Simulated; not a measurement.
C2HMg: results and run times by method

C2HMg has 4 atoms, and is taken here as neutral and with spin multiplicity 2. A run at the CCSD(T)/def2-TZVPP level (108 basis functions) needed 39 s, on 2 threads of an Arm Neoverse V2. Every run below took under five minutes.

Neighbour distances: Mg–C 1.99 to 2.03 Å, C–H 1.09 Å. Single points, run with an electronic-structure code. Settings: def2-TZVPP (108 functions); unrestricted. Each one ran with 2 threads of an Arm Neoverse V2.

Method     Energy (hartree)  Correlation energy (hartree)  Wall time  Notes
PBE-D4     −276.35830        –                             7.5 s
r²SCAN-D4  −276.53175        –                             10 s
B3LYP-D4   −276.61728        –                             26 s
PBE0-D4    −276.39295        –                             5.5 s
ωB97M-V    −276.55042        –                             4.7 min
CCSD(T)    −276.16888        −0.42473                      39 s       3 frozen orbitals

No ratio to PBE-D4 is drawn for the higher levels, because of different settings or searches for a lower state. ⟨S²⟩ of the unrestricted determinant reaches 2.77, against 0.75 for a pure spin state.

The CCSD(T) run was launched with:
    dft run in.yaml --threads 2 --pin off --events-out ev --progress --plain --max-ram 4352MiB

Times are wall-clock times, each measured once on a shared host, where other jobs can slow it. The program was a development build of December 2026, and later builds may differ in speed. Unless noted, its times include a search for a lower state from other starts. Results belong to these settings; their convergence is not shown here.
